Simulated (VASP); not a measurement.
How long does r²SCAN take for Ta14?

The system is a slab of composition Ta14. A run at the r²SCAN level (14 atoms, 8×8×1 k mesh) needed 43 min in VASP, with 1 MPI rank on an Intel Xeon (Emerald Rapids).

Cell: 14 atoms, edges of 3.280, 7.335 and 24.536 Å, angles of 90°. Single point with forces and stress, run with VASP 6.6.1. Settings: plane waves to 520 eV with PAW (Ta_pv); an 11×5×1 k mesh; no spin polarisation. PBEsol took 14 min with 4 MPI ranks on an Intel Xeon Platinum 8175M (Skylake). Result: no gap, largest force 0.011 eV/Å.

Another structure of this composition: 14 atoms, edges of 4.674, 4.674 and 28.402 Å, angles of 90°, 90° and 60°. Single point with forces and stress, computed with VASP 6.6.1. Settings: plane waves to 440 eV with PAW (Ta_pv); an 8×8×1 k mesh; no spin polarisation. r²SCAN took 43 min with 1 MPI rank on an Intel Xeon (Emerald Rapids). Result: no gap, largest force 2.066 eV/Å.

The forces show that the atoms are well away from equilibrium. The time of r²SCAN includes a first step with PBE, which took 14 min.

Each step of the r²SCAN run was launched with:
    mpirun -np 1 vasp_std > vasp.out

Each time is the wall time of a single run on a shared host, where other jobs can slow it. Results belong to these settings; their convergence is not shown here.
